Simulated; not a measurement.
# C5H6ClNS: results and run times by method

C5H6ClNS (SMILES CNc1sccc1Cl) has 14 atoms, and is taken here as neutral and with spin multiplicity 1. A run at the r²SCAN-D4/def2-SVP level (150 basis functions) needed 0.78 s, on 4 threads of an AMD EPYC 9R45 (Zen 5). Every run below took under ten seconds.

Neighbour distances include: C–Cl 1.73 Å, C–S 1.73 to 1.75 Å, C–N 1.37 to 1.45 Å, C–C 1.35 to 1.42 Å. Single points, computed with an electronic-structure code. Each one ran with 4 threads of an AMD EPYC 9R45 (Zen 5).

| Method | Basis | Energy (hartree) | Wall time | Notes |
| --- | --- | --- | --- | --- |
| r²SCAN-D4 | def2-SVP (150 functions) | −1106.61486 | 0.78 s | no search from other starts |
| HF | STO-3G (54 functions) | −1091.98129 | 0.12 s |  |

No cost ratio is given, since the runs differ in settings.

The r²SCAN-D4/def2-SVP run was launched with `dft run input.yaml --threads 4 --pin off --max-ram 7830MiB --events-out events.jsonl --progress --plain --runs-dir runs`.

Each time is the wall time of a single run on a shared host, where other jobs can slow it. The program was a development build of December 2026, and later builds may differ in speed. Unless noted, its times include a search for a lower state from other starts. Results belong to these settings; their convergence is not shown here.
